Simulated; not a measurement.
# CH6FOSi: results and run times by method

CH6FOSi (SMILES C[OH+][SiH2]F) has 10 atoms, and is taken here with a charge of +1 and with spin multiplicity 1. A run at the CCSD(T)/def2-SVP level (90 basis functions) took 20 s, on 1 thread of an Intel Xeon at 2.5 GHz (Skylake/Cascade Lake). Every run below took under a minute.

Neighbour distances include: Si–F 1.60 Å, Si–O 1.81 Å, C–O 1.49 Å, Si–H 1.47 Å. Single points, computed with an electronic-structure code. Each one ran with 1 thread of an Intel Xeon at 2.5 GHz (Skylake/Cascade Lake).

| Method | Basis | Energy (hartree) | Correlation energy (hartree) | HOMO–LUMO gap (eV) | Wall time | Notes |
| --- | --- | --- | --- | --- | --- | --- |
| PBE0 | def2-TZVPD (214 functions) | −505.81933 | – | 9.62 | 24 s | also forces |
| MP2 | def2-TZVPP (219 functions) | −505.30798 | −0.77889 | – | 21 s | 8 frozen orbitals |
| CCSD(T) | def2-SVP (90 functions) | −504.81292 | −0.66195 | – | 20 s | 8 frozen orbitals |

No ratio to PBE0/def2-TZVPD is drawn for MP2/def2-TZVPP or CCSD(T)/def2-SVP, since the runs differ in settings.

Another geometry was used too. Neighbour distances include: Si–F 1.58 Å, Si–O 1.79 Å, C–O 1.44 Å, Si–H 1.44 Å. Single point, run with an electronic-structure code. Settings: def2-SVP (90 functions); no search from other starts. r²SCAN-D4 took 3.6 s on 1 thread of an Intel Xeon at 2.5 GHz (Skylake/Cascade Lake). Result: energy −505.65936 hartree.

The CCSD(T)/def2-SVP run was launched with `dft run input.yaml --threads 1 --pin off --max-ram 2610MiB --events-out events.jsonl --progress --plain --runs-dir runs`.

Each time is the wall time of a single run on a shared host, where other jobs can slow it. The program was a development build of December 2026, and later builds may differ in speed. Unless noted, its times include a search for a lower state from other starts. Results belong to these settings; their convergence is not shown here.
